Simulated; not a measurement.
# How long does PBE0 take for Cd3S4?

Cd3S4 has 7 atoms, and is taken here with a charge of −1 and with spin multiplicity 2. A run at the PBE0-D4/def2-TZVPD level (304 basis functions) finished in 35 s, on 4 threads of an Arm Neoverse V2. Every run below took under a minute.

Neighbour distances: Cd–Cd 3.20 Å, Cd–S 2.38 to 2.40 Å, S–S 2.15 Å. Single points, run with an electronic-structure code. Settings: def2-TZVPD (304 functions); unrestricted; no search from other starts; core potential. Each one ran with 4 threads of an Arm Neoverse V2.
- BLYP-D4 (started from an earlier run): 16 s; energy −2096.26383 hartree
- PBE-D4 (started from an earlier run): 15 s; energy −2095.71704 hartree
- PBE0-D4: 35 s; energy −2095.79529 hartree

No ratio to PBE-D4 is drawn for PBE0-D4, since the runs differ in settings. The highest filled level lies above zero in at least one run, where the extra charge is then held only by the finite basis.

The PBE0-D4 run was launched with `dft run in.yaml --threads 4 --pin off --events-out ev --progress --plain --max-ram 4787MiB`.

Times are wall-clock times, each measured once on a shared host, where other jobs can slow it. The times of the program are those of a development build of December 2026. Results belong to these settings; their convergence is not shown here.
